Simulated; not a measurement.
# Li3Al2 at 11 levels of theory: results, times and hardware

Li3Al2 has 5 atoms, and is taken here as neutral and with spin multiplicity 2. A run at the CCSD(T)/def2-TZVPD level (137 basis functions) finished in 9.0 s, on 4 threads of an Arm Neoverse V1, building on an earlier run.

Neighbour distances: Al–Al 2.48 Å, Li–Al 2.69 to 2.76 Å. Single points, computed with an electronic-structure code. Settings: unrestricted. Each one ran with 4 threads of an Arm Neoverse V1.

| Method | Basis | Energy (hartree) | Correlation energy (hartree) | Wall time | Notes |
| --- | --- | --- | --- | --- | --- |
| LDA | def2-TZVP (116 functions) | −504.93337 | – | 0.75 s | no search from other starts; started from an earlier run |
| BLYP-D4 | def2-TZVP (116 functions) | −507.42413 | – | 1.6 s | no search from other starts; started from an earlier run |
| B97M-V | def2-TZVP (116 functions) | −507.37978 | – | 6.0 s | no search from other starts; started from an earlier run |
| r²SCAN-D4 | def2-TZVP (116 functions) | −507.35742 | – | 4.4 s | no search from other starts; started from an earlier run |
| HF | STO-3G (33 functions) | −500.09088 | – | 0.25 s | no search from other starts |
| BHLYP-D4 | def2-TZVP (116 functions) | −507.40769 | – | 2.3 s | no search from other starts; started from an earlier run |
| PBE0-D4 | def2-TZVP (116 functions) | −507.14701 | – | 4.0 s | started from an earlier run |
| PBE-QIDH | def2-TZVP (116 functions) | −506.96593 | – | 3.9 s | 10 frozen orbitals; no search from other starts; started from an earlier run |
| MP2 | def2-TZVP (116 functions) | −506.43022 | −0.26442 | 1.1 s | 10 frozen orbitals; no search from other starts; started from an earlier run |
| RPA@PBE | def2-TZVP (116 functions) | −506.67973 | −0.54467 | 2.3 s | 10 frozen orbitals; no search from other starts; started from an earlier run |
| CCSD(T) | def2-TZVPD (137 functions) | −506.49389 | −0.32713 | 9.0 s | 10 frozen orbitals; no search from other starts; started from an earlier run |

No ratio to LDA/def2-TZVP is drawn for the higher levels, because of different settings or a start from an earlier run. ⟨S²⟩ of the unrestricted determinant reaches 1.30, against 0.75 for a pure spin state. The T1 diagnostic reaches 0.071, so coupled cluster is less dependable here than usual.

The CCSD(T)/def2-TZVPD run was launched with `dft run in.yaml --threads 4 --pin off --events-out ev --progress --plain --max-ram 3916MiB`.

Times are wall-clock times, each measured once on a host shared with other jobs, which makes it rough. The program was a development build of December 2026, and later builds may differ in speed. Unless noted, its times include a search for a lower state from other starts. The results hold for the settings shown, and need not be converged.
